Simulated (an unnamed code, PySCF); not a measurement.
# C5H7FO2Si: results and run times by method

C5H7FO2Si (SMILES O=C1CC([SiH2]F)=CCO1) has 16 atoms, and is taken here as neutral and with spin multiplicity 1. A run at the CCSD(T)/def2-SVP level (165 basis functions) finished in 76 s in the unnamed code, on 4 threads of an Arm Neoverse V1.

Neighbour distances include: Si–F 1.63 Å, Si–C 1.87 Å, C–O 1.20 to 1.43 Å, C–C 1.34 to 1.52 Å. Single points, run with the unnamed code. Hardware for each run: 4 threads of an Arm Neoverse V1.
- MP2 (def2-TZVPP, 388 functions; 13 frozen orbitals): 15 s; energy −733.38318 hartree, correlation energy −1.62015 hartree
- CCSD(T) (def2-SVP, 165 functions; 13 frozen orbitals): 76 s; energy −732.52538 hartree, correlation energy −1.39328 hartree

No cost ratio is given, since the runs differ in settings.

Another geometry was used too. Neighbour distances include: Si–F 1.61 Å, Si–C 1.88 Å, C–O 1.20 to 1.42 Å, C–C 1.33 to 1.52 Å. NMR calculation with field gradients, run with PySCF 2.14.0 (with in-house routines). Settings: pcSseg-1 (195 functions); density fitting; PBE0. Result: mean C shielding 71.7 ppm, mean H shielding 26.90 ppm, HOMO–LUMO gap 6.37 eV.

Neighbour distances include: Si–F 1.61 Å, Si–C 1.88 Å, C–O 1.20 to 1.42 Å, C–C 1.33 to 1.52 Å. Single point, computed with the unnamed code. Settings: def2-SVP (165 functions); no search from other starts. r²SCAN-D4 took 2.5 s on 4 threads of an Arm Neoverse V1. Result: energy −733.89123 hartree.

The CCSD(T)/def2-SVP run was launched with `dft run input.yaml --threads 4 --pin off --max-ram 7830MiB --events-out events.jsonl --progress --plain --runs-dir runs`.

Times are wall-clock times, each measured once on a host shared with other jobs, which makes it rough. The unnamed code was a development build of December 2026, and later builds may differ in speed. Unless noted, its times include a search for a lower state from other starts. Results belong to these settings; their convergence is not shown here.
